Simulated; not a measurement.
# Timings for HfRu2Al: PBE and r²SCAN

The system is a crystal of composition HfRu2Al. A relaxation of cell and atoms at the r²SCAN level (4 atoms, 12×12×12 k mesh) took 2.2 min, on 1 thread of an Arm Neoverse V1. Every run below took under five minutes.

Starting cell: 4 atoms, space group Fm-3m, edges of 4.436 Å, angles of 60°, 15.43 Å³ per atom. Relaxations of cell and atoms, computed with an electronic-structure code. Settings: a 12×12×12 k mesh; no spin polarisation. Hardware for each run: 1 thread of an Arm Neoverse V1.
- PBE (plane waves to 420 eV with PAW): 38 s; relaxed volume 15.41 Å³/atom, no gap
- r²SCAN (plane waves to 500 eV with PAW): 2.2 min; relaxed volume 15.11 Å³/atom, no gap

No cost ratio is given, since the runs differ in settings.

The r²SCAN run was launched with `dft run input.yaml --threads 1 --pin off --max-ram 2560MiB --backend cpu --events-out ev --progress --plain --runs-dir out`.

Times are wall-clock times, each measured once on a shared host, where other jobs can slow it. The times of the program are those of a development build of December 2026. Results belong to these settings; their convergence is not shown here.
